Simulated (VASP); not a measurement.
Timings for Cd3Se2: PBE and r²SCAN

The system is a crystal of composition Cd3Se2. A run at the r²SCAN level (5 atoms, 12×12×4 k mesh) took 9.0 min in VASP, with 1 MPI rank on an Intel Xeon 6975P-C (Granite Rapids).

Cell: 5 atoms, space group P-3m1, edges of 4.091, 4.091 and 9.285 Å, angles of 90°, 90° and 120°, 26.91 Å³ per atom. Single points with forces and stress, run with VASP 6.6.1. Settings: plane waves to 520 eV with PAW (Cd, Se); a 12×12×4 k mesh; no spin polarisation. Hardware for each run: 1 MPI rank on an Intel Xeon 6975P-C (Granite Rapids).

Method  Gap (eV)  Pressure (GPa)  Largest force (eV/Å)  Wall time
PBE     none      0.3             0.004                 1.9 min
r²SCAN  0.31      −1.3            0.043                 9.0 min

With matching settings and hardware, r²SCAN took about 4.7 times as long as PBE. r²SCAN gives a gap of 0.31 eV where PBE gives none. The time of r²SCAN includes a first step with PBE, which took 96 s.

Each step of the r²SCAN run was launched with:
    mpirun -np 1 vasp_std > vasp.out

Times are wall-clock times, each measured once on a host shared with other jobs, which makes it rough. Gaps are read on the k mesh, which can miss the band edges. The results hold for the settings shown, and need not be converged.
